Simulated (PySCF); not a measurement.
# How long does ωB97X take for SiH2Br3?

SiH2Br3 (SMILES Br[SiH2-](Br)Br) has 6 atoms, and is taken here with a charge of −1 and with spin multiplicity 1. A run at the ωB97X-D3(BJ)/ma-def2-TZVP level (209 basis functions) finished in 9.8 s in PySCF, on 1 thread of an Arm Neoverse V2. Every run below took under a minute.

Neighbour distances: Si–Br 2.37 to 2.41 Å, Si–H 1.49 Å. Single points, computed with PySCF 2.14.0 (with in-house routines). Settings: density fitting. Hardware for each run: 1 thread of an Arm Neoverse V2.

| Method | Basis | Energy (hartree) | HOMO–LUMO gap (eV) | Wall time | Notes |
| --- | --- | --- | --- | --- | --- |
| TPSS-D3(BJ) | pcseg-2 (191 functions) | −8013.27003 | 5.13 | 30 s |  |
| TPSSh | def2-SV(P) (118 functions) | −8012.09422 | 6.30 | 3.6 s |  |
| ωB97X-D3(BJ) | ma-def2-TZVP (209 functions) | −8013.21441 | 10.58 | 9.8 s | continuum solvent, dichloromethane |

No ratio to TPSS-D3(BJ)/pcseg-2 is drawn for TPSSh/def2-SV(P) or ωB97X-D3(BJ)/ma-def2-TZVP, since the runs differ in settings.

Each time is the wall time of a single run on a shared host, where other jobs can slow it. The results hold for the settings shown, and need not be converged.
